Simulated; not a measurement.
# The cost of calculations on C3H8AlF

C3H8AlF has 13 atoms, and is taken here as neutral and with spin multiplicity 1. A run at the CCSD(T)/def2-TZVPP level (278 basis functions) needed 66 s, on 8 threads of a virtual AMD Turin.

Neighbour distances include: Al–F 1.67 Å, Al–C 1.95 Å, C–C 1.34 Å, Al–H 1.59 Å. No bond of normal length joins CH4AlF and C2H4, which come within 2.54 Å. The geometry need not be a minimum. Single points, run with an electronic-structure code. Hardware for each run: 8 threads of a virtual AMD Turin.

| Method | Basis | Energy (hartree) | Correlation energy (hartree) | HOMO–LUMO gap (eV) | Wall time | Notes |
| --- | --- | --- | --- | --- | --- | --- |
| LDA | def2-TZVPP (278 functions) | −458.71720 | – | – | 1.6 s |  |
| PBE-D4 | def2-TZVPP (278 functions) | −461.15844 | – | – | 2.0 s |  |
| B97M-V | def2-TZVPP (278 functions) | −461.47231 | – | – | 4.4 s |  |
| r²SCAN-D4 | def2-TZVPP (278 functions) | −461.41833 | – | – | 2.5 s |  |
| HF | STO-3G (37 functions) | −453.91314 | – | – | 0.25 s |  |
| B3LYP-D4 | def2-TZVPP (278 functions) | −461.60995 | – | – | 2.8 s |  |
| PBE0-D4 | def2-TZVPP (278 functions) | −461.20253 | – | 6.41 | 2.4 s |  |
| ωB97M-V | def2-TZVPP (278 functions) | −461.44578 | – | – | 4.7 s |  |
| PBE-QIDH | def2-TZVPP (278 functions) | −461.08170 | – | – | 3.2 s | 9 frozen orbitals |
| MP2 | def2-QZVPP (538 functions) | −460.71422 | −0.92114 | – | 12 s | 9 frozen orbitals |
| RPA@PBE | def2-TZVPP (278 functions) | −461.14624 | −1.42743 | – | 3.3 s | 9 frozen orbitals |
| CCSD(T) | def2-TZVPP (278 functions) | −460.71152 | −0.93646 | – | 66 s | 9 frozen orbitals |

At the same numerical settings on the same kind of machine, PBE-QIDH/def2-TZVPP took about 1.6 times as long as PBE-D4/def2-TZVPP, RPA@PBE/def2-TZVPP about 1.7 times and CCSD(T)/def2-TZVPP about 33 times. No ratio to PBE-D4/def2-TZVPP is drawn for MP2/def2-QZVPP, since the runs differ in settings.

The CCSD(T)/def2-TZVPP run was launched with `dft run in.yaml --threads 8 --pin off --events-out ev --progress --plain --max-ram 19148MiB`.

Each time is the wall time of a single run on a host shared with other jobs, which makes it rough. The program was a development build of December 2026, and later builds may differ in speed. Unless noted, its times include a search for a lower state from other starts. The results hold for the settings shown, and need not be converged.
